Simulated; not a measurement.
# How long does CCSD(T) take for CH6BIOSi?

CH6BIOSi (SMILES CB[SiH](O)I) has 11 atoms, and is taken here as neutral and with spin multiplicity 1. A run at the CCSD(T)/def2-TZVPP level (269 basis functions) took 4.7 min, on 4 threads of an Arm Neoverse V2.

Neighbour distances include: Si–I 2.49 Å, Si–O 1.64 Å, B–Si 1.98 Å, B–C 1.55 Å. Single points, run with an electronic-structure code. Settings: core potential. Each one ran with 4 threads of an Arm Neoverse V2.

| Method | Basis | Energy (hartree) | Correlation energy (hartree) | HOMO–LUMO gap (eV) | Dipole (D) | Wall time | Notes |
| --- | --- | --- | --- | --- | --- | --- | --- |
| PBE-D4 | def2-TZVPP (269 functions) | −728.79601 | – | 3.54 | 1.59 | 2.5 s | also forces |
| r²SCAN-D4 | def2-TZVPP (269 functions) | −729.14706 | – | 4.08 | 1.70 | 4.8 s | also forces |
| PBE0-D4 | def2-TZVPP (269 functions) | −728.86613 | – | 5.52 | – | 3.2 s |  |
| ωB97M-V | def2-TZVPP (269 functions) | −729.03034 | – | 9.45 | 1.88 | 12 s | also forces |
| ωB97X-V | def2-TZVPP (269 functions) | −729.03345 | – | 9.82 | – | 8.5 s |  |
| B2PLYP | def2-TZVPP (269 functions) | −728.73020 | – | – | – | 6.5 s | 12 frozen orbitals |
| MP2 | def2-QZVPP (503 functions) | −728.01936 | −1.35191 | – | – | 22 s | 12 frozen orbitals |
| CCSD(T) | def2-TZVPP (269 functions) | −727.82919 | −1.17861 | – | – | 4.7 min | 12 frozen orbitals |

At the same numerical settings on the same kind of machine, r²SCAN-D4/def2-TZVPP took about 1.9 times as long as PBE-D4/def2-TZVPP, and ωB97M-V/def2-TZVPP about 4.8 times. No ratio to PBE-D4/def2-TZVPP is drawn for the other higher levels, since the runs differ in settings.

The CCSD(T)/def2-TZVPP run was launched with `dft run in.yaml --threads 4 --pin off --events-out ev --progress --plain --max-ram 10444MiB`.

Each time is the wall time of a single run on a shared host, where other jobs can slow it. The times of the program are those of a development build of December 2026. Unless noted, its times include a search for a lower state from other starts. Results belong to these settings; their convergence is not shown here.
